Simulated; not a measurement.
# How long does CCSD(T) take for C4H12Ge?

C4H12Ge (SMILES C[CH2][GeH2][CH2]C) has 17 atoms, and is taken here as neutral and with spin multiplicity 1. A run at the CCSD(T)/def2-SVP level (148 basis functions) needed 34 s, on 4 threads of an Arm Neoverse V2. Every run below took under a minute.

Neighbour distances: Ge–C 1.96 Å, C–C 1.52 Å, Ge–H 1.55 Å, C–H 1.09 Å. Single points, run with an electronic-structure code. Each one ran with 4 threads of an Arm Neoverse V2.

| Method | Basis | Energy (hartree) | Correlation energy (hartree) | HOMO–LUMO gap (eV) | Dipole (D) | Wall time | Notes |
| --- | --- | --- | --- | --- | --- | --- | --- |
| BLYP-D4 | def2-TZVPP (340 functions) | −2236.68227 | – | 6.60 | – | 4.1 s |  |
| revPBE-D4 | def2-TZVPP (340 functions) | −2236.53606 | – | 6.76 | – | 4.1 s |  |
| B97M-V | def2-TZVPP (340 functions) | −2236.33186 | – | 7.12 | – | 19 s |  |
| r²SCAN-D4 | def2-TZVPP (340 functions) | −2236.60262 | – | 7.54 | 0.81 | 9.5 s | also forces |
| CAM-B3LYP-D4 | def2-TZVPP (340 functions) | −2236.74578 | – | 10.82 | – | 7.5 s |  |
| HSE06-D4 | def2-TZVPP (340 functions) | −2236.24839 | – | 7.92 | – | 7.0 s |  |
| PBE0-D4 | def2-TZVPP (340 functions) | −2236.25956 | – | 8.69 | – | 6.5 s |  |
| PBE-QIDH | def2-TZVPP (340 functions) | −2235.90567 | – | – | – | 13 s | 13 frozen orbitals |
| MP2 | def2-TZVPP (340 functions) | −2234.86669 | −0.98240 | – | – | 9.0 s | 13 frozen orbitals |
| RPA@PBE | def2-TZVPP (340 functions) | −2235.47140 | −1.65156 | – | – | 12 s | 13 frozen orbitals |
| CCSD(T) | def2-SVP (148 functions) | −2234.36192 | −0.91371 | – | – | 34 s | 13 frozen orbitals |

On like hardware and at like settings, PBE-QIDH/def2-TZVPP took about 3.2 times as long as BLYP-D4/def2-TZVPP, MP2/def2-TZVPP about 2.2 times and RPA@PBE/def2-TZVPP about 3.0 times. No ratio to BLYP-D4/def2-TZVPP is drawn for r²SCAN-D4/def2-TZVPP or CCSD(T)/def2-SVP, since the runs differ in settings.

The CCSD(T)/def2-SVP run was launched with `dft run in.yaml --threads 4 --pin off --events-out ev --progress --plain --max-ram 11315MiB`.

Each time is the wall time of a single run on a shared host, where other jobs can slow it. The times of the program are those of a development build of December 2026. Unless noted, its times include a search for a lower state from other starts. The results hold for the settings shown, and need not be converged.
